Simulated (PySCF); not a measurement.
AlBrCl at 7 levels of theory: results, times and hardware

AlBrCl (SMILES [Cl][Al][Br]) has 3 atoms, and is taken here as neutral and with spin multiplicity 2. A run at the B2PLYP/STO-3G level (36 basis functions) finished in 6.3 s in PySCF, on 1 thread of an Intel Xeon Platinum 8488C (Sapphire Rapids).

Neighbour distances: Al–Br 2.27 Å, Al–Cl 2.10 Å. Single points, computed with PySCF 2.14.0. Settings: STO-3G (36 functions); unrestricted. Hardware for each run: 1 thread of an Intel Xeon Platinum 8488C (Sapphire Rapids).

Method  Energy (hartree)  Dipole (D)  Wall time  Notes
PBE     −3239.99727       3.07        6.0 s
SVWN5   −3234.43000       2.98        2.9 s
r²SCAN  −3240.85077       3.31        8.7 s
B3LYP   −3240.77489       3.25        6.3 s
M06-2X  −3240.86052       3.58        9.6 s
PBE0    −3240.33218       3.35        5.7 s
B2PLYP  −3240.17875       –           6.3 s      19 frozen orbitals

On like hardware and at like settings, r²SCAN took about 1.4 times as long as PBE, PBE0 about as long and B2PLYP about as long.

The B2PLYP run was launched with:
    OMP_NUM_THREADS=1 python run.py

Each time is the wall time of a single run on a host shared with other jobs, which makes it rough. Results belong to these settings; their convergence is not shown here.
